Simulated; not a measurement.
# C3H4CaF2: results and run times by method

C3H4CaF2 has 10 atoms, and is taken here as neutral and with spin multiplicity 1. A run at the CCSD(T)/def2-SVP level (114 basis functions) finished in 23 s, on 2 threads of an Arm Neoverse V1. Every run below took under a minute.

Neighbour distances: Ca–F 1.98 to 2.02 Å, Ca–C 2.79 to 2.88 Å, C–C 1.22 to 1.45 Å, C–H 1.08 to 1.11 Å. Single points, run with an electronic-structure code. Hardware for each run: 2 threads of an Arm Neoverse V1.

| Method | Basis | Energy (hartree) | Correlation energy (hartree) | HOMO–LUMO gap (eV) | Dipole (D) | Wall time | Notes |
| --- | --- | --- | --- | --- | --- | --- | --- |
| PBE0 | def2-SVPD (165 functions) | −993.29009 | – | 7.76 | 5.54 | 6.9 s | also forces |
| MP2 | def2-TZVPP (247 functions) | −993.00724 | −1.21111 | – | – | 7.8 s | 10 frozen orbitals |
| CCSD(T) | def2-SVP (114 functions) | −992.30435 | −0.97039 | – | – | 23 s | 10 frozen orbitals |

No ratio to PBE0/def2-SVPD is drawn for MP2/def2-TZVPP or CCSD(T)/def2-SVP, since the runs differ in settings.

Another geometry was used too. Neighbour distances: Ca–F 1.88 Å, Ca–C 2.59 to 2.67 Å, C–C 1.21 to 1.44 Å, C–H 1.06 to 1.09 Å. Single point, run with an electronic-structure code. Settings: def2-SVP (114 functions); no search from other starts. r²SCAN-D4 took 3.3 s on 2 threads of an Arm Neoverse V1. Result: energy −993.56500 hartree.

The CCSD(T)/def2-SVP run was launched with `dft run input.yaml --threads 2 --pin off --max-ram 4350MiB --events-out events.jsonl --progress --plain --runs-dir runs`.

Each time is the wall time of a single run on a shared host, where other jobs can slow it. The times of the program are those of a development build of December 2026. Unless noted, its times include a search for a lower state from other starts. The results hold for the settings shown, and need not be converged.
